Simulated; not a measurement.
# Timings for C3H2ClFN2: r²SCAN, CCSD(T) and more

C3H2ClFN2 (SMILES Fc1cn[nH]c1Cl) has 9 atoms, and is taken here as neutral and with spin multiplicity 1. A run at the CCSD(T)/def2-SVP level (112 basis functions) needed 14 s, on 2 threads of an Arm Neoverse V2.

Neighbour distances include: C–Cl 1.70 Å, C–F 1.32 Å, N–N 1.34 Å, C–N 1.34 to 1.36 Å. Single points, computed with an electronic-structure code. Each run used 2 threads of an Arm Neoverse V2.

| Method | Basis | Energy (hartree) | Correlation energy (hartree) | Wall time | Notes |
| --- | --- | --- | --- | --- | --- |
| MP2 | def2-TZVPP (256 functions) | −783.99107 | −1.30664 | 6.9 s | 11 frozen orbitals |
| CCSD(T) | def2-SVP (112 functions) | −783.23987 | −1.09587 | 14 s | 11 frozen orbitals |

No cost ratio is given, since the runs differ in settings.

Another geometry was used too. Neighbour distances include: C–Cl 1.70 Å, C–F 1.33 Å, N–N 1.33 Å, C–N 1.32 to 1.35 Å. Single point, computed with an electronic-structure code. Settings: def2-SVP (112 functions); no search from other starts. r²SCAN-D4 took 1.9 s on 2 threads of an Arm Neoverse V2. Result: energy −784.44474 hartree, HOMO–LUMO gap 5.42 eV.

The CCSD(T)/def2-SVP run was launched with `dft run input.yaml --threads 2 --pin off --max-ram 5220MiB --events-out events.jsonl --progress --plain --runs-dir runs`.

Each time is the wall time of a single run on a shared host, where other jobs can slow it. The program was a development build of December 2026, and later builds may differ in speed. Unless noted, its times include a search for a lower state from other starts. The results hold for the settings shown, and need not be converged.
